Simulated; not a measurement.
# The cost of calculations on KAlF3

KAlF3 has 5 atoms, and is taken here with a charge of +1 and with spin multiplicity 1. A run at the CCSD(T)/def2-TZVPPD level (204 basis functions) needed 73 s, on 4 threads of an Arm Neoverse V1. Every run below took under five minutes.

Neighbour distances: K–F 2.60 Å, Al–F 1.62 to 1.67 Å. Single points, computed with an electronic-structure code. Each one ran with 4 threads of an Arm Neoverse V1.

| Method | Basis | Energy (hartree) | Correlation energy (hartree) | HOMO–LUMO gap (eV) | Wall time | Notes |
| --- | --- | --- | --- | --- | --- | --- |
| BLYP-D4 | def2-TZVPPD (204 functions) | −1142.09632 | – | – | 2.2 s |  |
| PBE-D4 | def2-TZVPPD (204 functions) | −1141.46358 | – | – | 1.6 s |  |
| B97M-V | def2-TZVPPD (204 functions) | −1141.78335 | – | – | 8.0 s |  |
| r²SCAN-D4 | def2-TZVPPD (204 functions) | −1141.92451 | – | – | 3.5 s |  |
| HF | STO-3G (37 functions) | −1126.30864 | – | – | 0.10 s |  |
| B3LYP-D4 | def2-TZVPPD (204 functions) | −1142.14363 | – | – | 2.7 s |  |
| PBE0-D4 | def2-TZVPPD (204 functions) | −1141.53310 | – | 9.92 | 2.6 s |  |
| ωB97M-V | def2-TZVPPD (204 functions) | −1142.00040 | – | – | 8.5 s |  |
| B2PLYP | def2-TZVPPD (204 functions) | −1141.69753 | – | – | 4.3 s | 13 frozen orbitals |
| MP2 | def2-QZVPPD (344 functions) | −1140.78195 | −1.10639 | – | 9.0 s | 13 frozen orbitals |
| CCSD(T) | def2-TZVPPD (204 functions) | −1140.66012 | −1.01729 | – | 73 s | 13 frozen orbitals |

With matching settings and hardware, ωB97M-V/def2-TZVPPD took about 5.5 times as long as PBE-D4/def2-TZVPPD, B2PLYP/def2-TZVPPD about 2.8 times and CCSD(T)/def2-TZVPPD about 47 times. No ratio to PBE-D4/def2-TZVPPD is drawn for MP2/def2-QZVPPD, since the runs differ in settings.

The CCSD(T)/def2-TZVPPD run was launched with `dft run in.yaml --threads 4 --pin off --events-out ev --progress --plain --max-ram 9574MiB`.

Each time is the wall time of a single run on a host shared with other jobs, which makes it rough. The program was a development build of December 2026, and later builds may differ in speed. Unless noted, its times include a search for a lower state from other starts. Results belong to these settings; their convergence is not shown here.
